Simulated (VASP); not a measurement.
# How long does r²SCAN take for KAs4H3O12?

The system is a periodic cell of composition KAs4H3O12. A run at the r²SCAN level (20 atoms, 5×4×4 k mesh) needed 16 min in VASP, with 4 MPI ranks on an Intel Xeon Platinum 8488C (Sapphire Rapids).

Cell: 20 atoms, space group P1, edges of 5.249, 7.185 and 7.796 Å, angles of 63.3°, 79.2° and 84.5°, 12.90 Å³ per atom. Single points with forces, stress and field gradients, run with VASP 6.6.1. Settings: plane waves to 520 eV with PAW (As, H, K_sv, O); a 5×4×4 k mesh; no spin polarisation.

| Method | Gap (eV) | Pressure (GPa) | Largest force (eV/Å) | Wall time | Hardware |
| --- | --- | --- | --- | --- | --- |
| PBE | 2.76 | 0.1 | 0.237 | 15 min | 1 MPI rank, AMD EPYC (Zen 5) |
| r²SCAN | 3.32 | −6.2 | 0.811 | 16 min | 4 MPI ranks, Intel Xeon Platinum 8488C (Sapphire Rapids) |

No cost ratio is given, since the runs differ in hardware and settings. From PBE to r²SCAN the gap goes from 2.76 to 3.32 eV. The time of r²SCAN includes a first step with PBE, which took 4.8 min.

Each step of the r²SCAN run was launched with `mpirun -np 4 vasp_std > vasp.out`.

Each time is the wall time of a single run on a shared host, where other jobs can slow it. Gaps are read on the k mesh, which can miss the band edges. The results hold for the settings shown, and need not be converged.
